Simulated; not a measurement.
CH6AsB at 2 levels of theory: results, times and hardware

CH6AsB has 9 atoms, and is taken here with a charge of +1 and with spin multiplicity 2. A run at the r²SCAN-D4/def2-SVP level (90 basis functions) took 2.3 s, on 2 threads of an Intel Xeon Platinum 8259CL (Cascade Lake). Every run below took under ten seconds.

Neighbour distances: B–As 1.88 Å, B–C 1.49 Å, As–H 1.50 Å, C–H 1.10 Å. No bond of normal length joins CH4AsB, H and H, which come within 0.83 Å. Single points, run with an electronic-structure code. Settings: unrestricted. Hardware for each run: 2 threads of an Intel Xeon Platinum 8259CL (Cascade Lake).

Method     Basis                    Energy (hartree)  Wall time  Notes
r²SCAN-D4  def2-SVP (90 functions)  −2301.68908       2.3 s      no search from other starts
HF         STO-3G (34 functions)    −2274.25013       0.36 s

No ratio is drawn from the two times, since the runs differ in settings.

The r²SCAN-D4/def2-SVP run was launched with:
    dft run input.yaml --threads 2 --pin off --max-ram 4350MiB --events-out events.jsonl --progress --plain --runs-dir runs

Times are wall-clock times, each measured once on a shared host, where other jobs can slow it. The times of the program are those of a development build of December 2026. Unless noted, its times include a search for a lower state from other starts. The results hold for the settings shown, and need not be converged.
